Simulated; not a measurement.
# The cost of calculations on Ni8BSi6

The system is a supercell of composition Ni8BSi6. A run at the r²SCAN level (15 atoms, 4×4×4 k mesh) finished in 43 s, on 4 threads of an Intel Xeon Platinum 8488C (Sapphire Rapids). Every run below took under a minute.

Cell: 15 atoms, edges of 6.549, 7.599 and 6.160 Å, angles of 55.7°, 73.4° and 51°, 13.03 Å³ per atom. Single points with forces, computed with an electronic-structure code. Settings: a 4×4×4 k mesh; no spin polarisation. Hardware for each run: 4 threads of an Intel Xeon Platinum 8488C (Sapphire Rapids).
- LDA (plane waves to 420 eV with PAW (an earlier set)): 14 s; no gap, largest force 0.258 eV/Å
- PBEsol (plane waves to 420 eV with PAW (an earlier set)): 14 s; no gap, largest force 0.101 eV/Å
- r²SCAN (plane waves to 500 eV with PAW (an earlier set)): 43 s; no gap, largest force 0.211 eV/Å

No ratio to LDA is drawn for r²SCAN, since the runs differ in settings.

The r²SCAN run was launched with `dft run input.yaml --threads 4 --pin off --max-ram 9420MiB --backend cpu --events-out ev --progress --plain --runs-dir out`.

Times are wall-clock times, each measured once on a shared host, where other jobs can slow it. The program was a development build of December 2026, and later builds may differ in speed. The results hold for the settings shown, and need not be converged.
